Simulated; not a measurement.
# What PBE and PBE0 cost for InH3O

InH3O has 5 atoms, and is taken here as neutral and with spin multiplicity 1. A geometry optimisation at the PBE0/def2-SVP level (55 basis functions) finished in 25 s, on 1 thread of an Arm Neoverse V1. Every run below took under a minute.

Neighbour distances at the start: In–O 2.17 Å, In–H 1.32 to 1.99 Å, O–H 1.04 Å. Geometry optimisations, computed with an electronic-structure code. Settings: def2-SVP (55 functions); core potential.
- PBE-D4: 4.9 s on 2 threads of an AMD EPYC 7R13 (Zen 3); energy −266.99418 hartree, dipole 1.69 D
- PBE0 (unrestricted): 25 s on 1 thread of an Arm Neoverse V1; energy −266.99163 hartree, dipole 1.83 D

No cost ratio is given, since the runs differ in hardware and settings.

The PBE0 run was launched with `dft run input.yaml --threads 1 --pin off --max-ram 2048MiB --backend cpu --events-out ev --progress --plain --runs-dir out`.

Each time is the wall time of a single run on a host shared with other jobs, which makes it rough. The times of the program are those of a development build of December 2026. Unless noted, its times include a search for a lower state from other starts. The results hold for the settings shown, and need not be converged.
